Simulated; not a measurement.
# The cost of calculations on Ag10Ga7As6

The system is an interface cell of composition Ag10Ga7As6. A run at the HSE06 level (23 atoms, 4×4×1 k mesh) needed 1.9 min, on 8 threads of an AMD EPYC 9R14 (Zen 4), building on an earlier run. Every run below took under five minutes.

Cell: 23 atoms, edges of 3.997, 3.997 and 29.059 Å, angles of 90°. Single points, run with an electronic-structure code. Settings: plane waves to 420 eV with PAW; no spin polarisation. Each one ran with 8 threads of an AMD EPYC 9R14 (Zen 4).

| Method | k mesh | Gap (eV) | Wall time | Notes |
| --- | --- | --- | --- | --- |
| PBE | 8×8×1 | none | 13 s |  |
| HSE06 | 4×4×1 | none | 1.9 min | started from an earlier run; also fields on a grid |

No cost ratio is given, since the runs differ in settings.

The HSE06 run was launched with `dft run input.yaml --threads 8 --pin off --max-ram 23552MiB --backend cpu --events-out ev --progress --plain --runs-dir out`.

Each time is the wall time of a single run on a shared host, where other jobs can slow it. The program was a development build of December 2026, and later builds may differ in speed. The results hold for the settings shown, and need not be converged.
